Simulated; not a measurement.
# How long does ωB97X-V take for C4H12O4Ti?

C4H12O4Ti (SMILES C[O][Ti]([O]C)([O]C)[O]C) has 21 atoms, and is taken here as neutral and with spin multiplicity 3, which need not be its ground state. A run at the ωB97X-V/aug-cc-pVDZ level (351 basis functions) needed 63 s, on one NVIDIA H100 GPU and 4 threads of an AMD EPYC 7R13 (Zen 3).

Neighbour distances: Ti–O 1.79 Å, C–O 1.39 Å, C–H 1.10 Å. Single points, run with an electronic-structure code. Hardware for each run: one NVIDIA H100 GPU and 4 threads of an AMD EPYC 7R13 (Zen 3).

| Method | Basis | Energy (hartree) | Dipole (D) | Wall time | Notes |
| --- | --- | --- | --- | --- | --- |
| revPBE | ANO-RCC-VTZP (467 functions) | −1314.65662 | – | 50 s | unrestricted |
| ωB97X-V | aug-cc-pVDZ (351 functions) | −1309.79166 | 2.96 | 63 s | restricted open-shell; also forces |

No cost ratio is given, since the runs differ in settings.

The ωB97X-V/aug-cc-pVDZ run was launched with `dft run in.yaml --threads 4 --pin off --events-out ev --progress --plain --max-ram 46080MiB --backend cuda --devices 0, --max-vram 37GiB`.

Each time is the wall time of a single run on a host shared with other jobs, which makes it rough. Other jobs may have used the GPU too. The program was a development build of December 2026, and later builds may differ in speed. Unless noted, its times include a search for a lower state from other starts. Results belong to these settings; their convergence is not shown here.
